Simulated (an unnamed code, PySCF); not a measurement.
# The cost of calculations on C4H5

C4H5 (SMILES [CH+]=C1CC1) has 9 atoms, and is taken here with a charge of +1 and with spin multiplicity 1.

Neighbour distances: C–C 1.22 to 1.55 Å, C–H 1.06 to 1.09 Å. Single points, computed with the unnamed code. Each run used 2 threads of an Intel Xeon at 2.7 GHz.
- r²SCAN-D4 (def2-SVP, 81 functions; no search from other starts): 1.1 s; energy −154.79947 hartree
- HF (STO-3G, 25 functions): 0.14 s; energy −152.15604 hartree

No cost ratio is given, since the runs differ in settings.

Another geometry was used too. Neighbour distances: C–C 1.23 to 1.56 Å, C–H 1.09 to 1.10 Å. Single point, computed with PySCF 2.14.0 (with in-house routines). Settings: def2-TZVP (154 functions); density fitting; ωB97X-D3(BJ). Result: energy −155.14541 hartree, HOMO–LUMO gap 10.61 eV.

The r²SCAN-D4/def2-SVP run was launched with `dft run input.yaml --threads 2 --pin off --max-ram 4350MiB --events-out events.jsonl --progress --plain --runs-dir runs`.

Each time is the wall time of a single run on a host shared with other jobs, which makes it rough. The times of the unnamed code are those of a development build of December 2026. Unless noted, its times include a search for a lower state from other starts. Results belong to these settings; their convergence is not shown here.
